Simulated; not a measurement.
# How long does r²SCAN take for CAlPS?

CAlPS has 4 atoms, and is taken here as neutral and with spin multiplicity 1. A run at the r²SCAN-D4/def2-SVP level (68 basis functions) finished in 4.2 s, on 1 thread of an Intel Xeon at 2.5 GHz (Skylake/Cascade Lake).

Neighbour distances include: P–S 2.16 Å, Al–S 2.22 Å, Al–P 2.51 Å, C–P 1.70 Å. Single points, computed with an electronic-structure code. Each run used 1 thread of an Intel Xeon at 2.5 GHz (Skylake/Cascade Lake).
- r²SCAN-D4 (def2-SVP, 68 functions; no search from other starts): 4.2 s; energy −1019.55993 hartree
- HF (STO-3G, 32 functions): 1.1 s; energy −1006.33083 hartree

No ratio is drawn from the two times, since the runs differ in settings.

The r²SCAN-D4/def2-SVP run was launched with `dft run input.yaml --threads 1 --pin off --max-ram 2610MiB --events-out events.jsonl --progress --plain --runs-dir runs`.

Times are wall-clock times, each measured once on a shared host, where other jobs can slow it. The program was a development build of December 2026, and later builds may differ in speed. Unless noted, its times include a search for a lower state from other starts. Results belong to these settings; their convergence is not shown here.
